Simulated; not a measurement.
# How long does CCSD(T) take for C3H3BrN2O?

C3H3BrN2O (SMILES Oc1c[nH]nc1Br) has 10 atoms, and is taken here as neutral and with spin multiplicity 1. A run at the CCSD(T)/def2-SVP level (131 basis functions) finished in 62 s, on 2 threads of an Arm Neoverse V1.

Neighbour distances include: C–Br 1.88 Å, C–O 1.35 Å, N–N 1.33 Å, C–N 1.32 to 1.37 Å. Single points, computed with an electronic-structure code. Each run used 2 threads of an Arm Neoverse V1.
- MP2 (def2-TZVPP, 276 functions; 15 frozen orbitals): 22 s; energy −2872.97935 hartree, correlation energy −1.39031 hartree
- CCSD(T) (def2-SVP, 131 functions; 15 frozen orbitals): 62 s; energy −2872.11810 hartree, correlation energy −1.19316 hartree

No ratio is drawn from the two times, since the runs differ in settings.

Another geometry was used too. Neighbour distances include: C–Br 1.87 Å, C–O 1.35 Å, N–N 1.32 Å, C–N 1.32 to 1.36 Å. Single point, run with an electronic-structure code. Settings: def2-SVP (131 functions); no search from other starts. r²SCAN-D4 took 4.2 s on 2 threads of an Arm Neoverse V1. Result: energy −2874.26902 hartree, HOMO–LUMO gap 5.07 eV.

The CCSD(T)/def2-SVP run was launched with `dft run input.yaml --threads 2 --pin off --max-ram 5220MiB --events-out events.jsonl --progress --plain --runs-dir runs`.

Each time is the wall time of a single run on a host shared with other jobs, which makes it rough. The times of the program are those of a development build of December 2026. Unless noted, its times include a search for a lower state from other starts. Results belong to these settings; their convergence is not shown here.
